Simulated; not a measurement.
# Cs2CaCl4: results and run times by method

The system is a crystal of composition Cs2CaCl4. A relaxation of cell and atoms at the r²SCAN+rVV10 level (7 atoms, 4×4×6 k mesh) took 1.9 min, on 4 threads of an Intel Xeon Platinum 8488C (Sapphire Rapids). Every run below took under five minutes.

Starting cell: 7 atoms, space group P-42m, edges of 8.383, 8.383 and 4.855 Å, angles of 90°, 48.74 Å³ per atom. Relaxation of cell and atoms, computed with an electronic-structure code. Further output: fields on a grid. Settings: plane waves to 500 eV with PAW; a 4×4×6 k mesh; no spin polarisation. r²SCAN+rVV10 took 1.9 min on 4 threads of an Intel Xeon Platinum 8488C (Sapphire Rapids). Result: relaxed volume 46.05 Å³/atom, gap 5.13 eV.

Starting cell: 7 atoms, space group P1, edges of 8.400, 8.444 and 4.899 Å, angles of 90.9°, 90.5° and 88.2°, 49.61 Å³ per atom. Relaxation of cell and atoms, run with an electronic-structure code. Further output: fields on a grid. Settings: plane waves to 420 eV with PAW; a 2×2×4 k mesh; no spin polarisation. PBEsol took 30 s on 4 threads of an Intel Xeon Platinum 8488C (Sapphire Rapids). Result: relaxed volume 41.48 Å³/atom, gap 4.96 eV.

The r²SCAN+rVV10 run was launched with `dft run input.yaml --threads 4 --pin off --max-ram 4608MiB --backend cpu --events-out ev --progress --plain --runs-dir out`.

Times are wall-clock times, each measured once on a shared host, where other jobs can slow it. The program was a development build of December 2026, and later builds may differ in speed. Gaps are read on the k mesh, which can miss the band edges. The results hold for the settings shown, and need not be converged.
